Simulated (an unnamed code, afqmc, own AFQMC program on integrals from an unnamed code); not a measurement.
# How long does AFQMC/CISD take for HfOCl2?

HfOCl2 has 4 atoms, and is taken here with a charge of +1 and with spin multiplicity 2. A run at the AFQMC/CISD/def2-TZVP level (145 basis functions) needed 7.9 min in afqmc, on one NVIDIA H100 GPU and 2 threads of an AMD EPYC 7R13 (Zen 3), building on an earlier run.

Neighbour distances: Hf–Cl 2.37 Å, Hf–O 1.74 Å. The geometry need not be a minimum. Single points, run with the unnamed code. Settings: unrestricted; core potential.

| Method | Basis | Energy (hartree) | Correlation energy (hartree) | Hardware | Notes |
| --- | --- | --- | --- | --- | --- |
| PBE | def2-TZVP (145 functions) | −1043.08734 | – | 1 thread, AMD EPYC 7R13 (Zen 3) |  |
| r²SCAN | def2-TZVP (145 functions) | −1043.43749 | – | 1 thread, AMD EPYC 7R13 (Zen 3) |  |
| B3LYP | def2-TZVP (145 functions) | −1043.54440 | – | 1 thread, AMD EPYC 7R13 (Zen 3) |  |
| PBE0 | def2-TZVP (145 functions) | −1043.10261 | – | 1 thread, AMD EPYC 7R13 (Zen 3) |  |
| ωB97M-V | def2-TZVP (145 functions) | −1043.34787 | – | 1 thread, AMD EPYC 7R13 (Zen 3) |  |
| B2PLYP | def2-TZVP (145 functions) | −1043.01810 | – | 1 thread, AMD EPYC 7R13 (Zen 3) | 15 frozen orbitals |
| CCSD(T) | def2-TZVPP (171 functions) | −1041.96983 | −0.72005 | 1 × NVIDIA H100 + 1 thread, AMD EPYC 7R13 (Zen 3) | 15 frozen orbitals |
| CCSD(T) | def2-QZVPP (278 functions) | −1042.05863 | −0.77809 | 1 × NVIDIA H100 + 1 thread, AMD EPYC 7R13 (Zen 3) | 15 frozen orbitals |

No ratio to PBE/def2-TZVP is drawn for the higher levels, because of different hardware or settings or searches for a lower state.

The geometry is the same as above. Single point, run with afqmc (an in-house AFQMC program). Settings: def2-TZVP (145 functions); unrestricted; 23 correlated electrons; integrals made beforehand. AFQMC/CISD (phaseless, with the CISD trial state; statistical error 0.86 millihartree; time includes a release of the constraint) took 7.9 min on one NVIDIA H100 GPU and 2 threads of an AMD EPYC 7R13 (Zen 3). Result: energy −1041.95739 hartree.

The AFQMC/CISD/def2-TZVP run was launched with `afqmc ham --method phaseless --trial cisd --walkers 500 --populations 10 --least-time 60 --time-step 0.005 --steps-per-block 50 --equilibration-blocks 40 --max-blocks 4000 --target-error 0.00029 --factor-cut 1e-05 --start spin_pure --seed 4730 --release-times 0.24,0.48,0.8,1.2 --release-step 0.04 --release-every 5 --taylor-order 6`.

Times are wall-clock times, each measured once on a host shared with other jobs, which makes it rough. Other jobs may have used the GPU too. The unnamed code was a development build of December 2026. Results belong to these settings; their convergence is not shown here.
